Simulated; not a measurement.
# AlBH4Se at 6 levels of theory: results, times and hardware

AlBH4Se has 7 atoms, and is taken here as neutral and with spin multiplicity 1. A run at the CCSD(T)/def2-TZVPP level (177 basis functions) finished in 25 s, on 2 threads of an Intel Xeon 6975P-C (Granite Rapids). Every run below took under a minute.

Neighbour distances include: Al–Se 2.33 Å, Al–B 2.12 Å, Se–H 1.47 Å, Al–H 1.59 Å. Single points, run with an electronic-structure code. Settings: def2-TZVPP (177 functions). Each run used 2 threads of an Intel Xeon 6975P-C (Granite Rapids).

| Method | Energy (hartree) | Correlation energy (hartree) | HOMO–LUMO gap (eV) | Wall time | Notes |
| --- | --- | --- | --- | --- | --- |
| PBE-D4 | −2670.69041 | – | – | 1.8 s |  |
| r²SCAN-D4 | −2671.17931 | – | – | 3.6 s |  |
| B3LYP-D4 | −2671.31628 | – | – | 2.1 s |  |
| PBE0-D4 | −2670.80270 | – | 4.71 | 3.0 s |  |
| ωB97M-V | −2671.06092 | – | – | 6.5 s |  |
| CCSD(T) | −2669.29454 | −0.50385 | – | 25 s | 15 frozen orbitals |

With matching settings and hardware, r²SCAN-D4 took about 2.0 times as long as PBE-D4, ωB97M-V about 3.7 times and CCSD(T) about 14 times.

The CCSD(T) run was launched with `dft run in.yaml --threads 2 --pin off --events-out ev --progress --plain --max-ram 4352MiB`.

Each time is the wall time of a single run on a shared host, where other jobs can slow it. The program was a development build of December 2026, and later builds may differ in speed. Unless noted, its times include a search for a lower state from other starts. The results hold for the settings shown, and need not be converged.
